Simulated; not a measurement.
# C4H7FOS at 2 levels of theory: results, times and hardware

C4H7FOS (SMILES FC1CCC(S)O1) has 14 atoms, and is taken here as neutral and with spin multiplicity 3, which need not be its ground state. A run at the PBE0/def2-SVPD level (209 basis functions) finished in 23 s, on 2 threads of an Arm Neoverse V1.

Neighbour distances include: C–S 1.85 Å, C–F 1.39 Å, C–O 1.39 to 1.42 Å, C–C 1.52 to 1.54 Å. Single point, computed with an electronic-structure code. Settings: def2-SVPD (209 functions); unrestricted. PBE0 took 23 s on 2 threads of an Arm Neoverse V1. Result: energy −728.86820 hartree.

Another geometry was used too. Neighbour distances include: C–S 1.85 Å, C–F 1.38 Å, C–O 1.38 to 1.41 Å, C–C 1.53 Å. Single point, computed with an electronic-structure code. Settings: def2-SVP (137 functions); unrestricted; no search from other starts. r²SCAN-D4 took 7.5 s on 2 threads of an Arm Neoverse V1. Result: energy −729.12360 hartree.

The PBE0/def2-SVPD run was launched with `dft run input.yaml --threads 2 --pin off --max-ram 5220MiB --events-out events.jsonl --progress --plain --runs-dir runs`.

Times are wall-clock times, each measured once on a shared host, where other jobs can slow it. The program was a development build of December 2026, and later builds may differ in speed. Unless noted, its times include a search for a lower state from other starts. The results hold for the settings shown, and need not be converged.
